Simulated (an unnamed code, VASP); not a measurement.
CsTl2H3 at 2 levels of theory: results, times and hardware

The system is a crystal of composition CsTl2H3. A relaxation of cell and atoms at the r²SCAN+rVV10 level (6 atoms, 4×4×6 k mesh) needed 69 s in the unnamed code, on 2 threads of an AMD EPYC 7R13 (Zen 3).

Starting cell: 6 atoms, space group Cmmm, edges of 6.438, 6.438 and 3.911 Å, angles of 90°, 90° and 122.7°, 22.73 Å³ per atom. Relaxation of cell and atoms, run with the unnamed code. Settings: plane waves to 500 eV with PAW; a 4×4×6 k mesh; no spin polarisation. r²SCAN+rVV10 took 69 s on 2 threads of an AMD EPYC 7R13 (Zen 3). Result: relaxed volume 22.85 Å³/atom, no gap.

The cell is the same as at the start above. Single point with forces and stress, computed with VASP 6.6.1. Settings: plane waves to 500 eV with PAW (Cs_sv, H, Tl_d); a 4×4×4 k mesh; no spin polarisation; PBEsol, with 1 MPI rank on an Intel Xeon. Result: no gap, pressure 0.0 GPa, largest force 0.006 eV/Å.

The r²SCAN+rVV10 run was launched with:
    dft run input.yaml --threads 2 --pin off --max-ram 20275MiB --backend cpu --events-out ev --progress --plain --runs-dir out

Times are wall-clock times, each measured once on a shared host, where other jobs can slow it. The times of the unnamed code are those of a development build of December 2026. The results hold for the settings shown, and need not be converged.
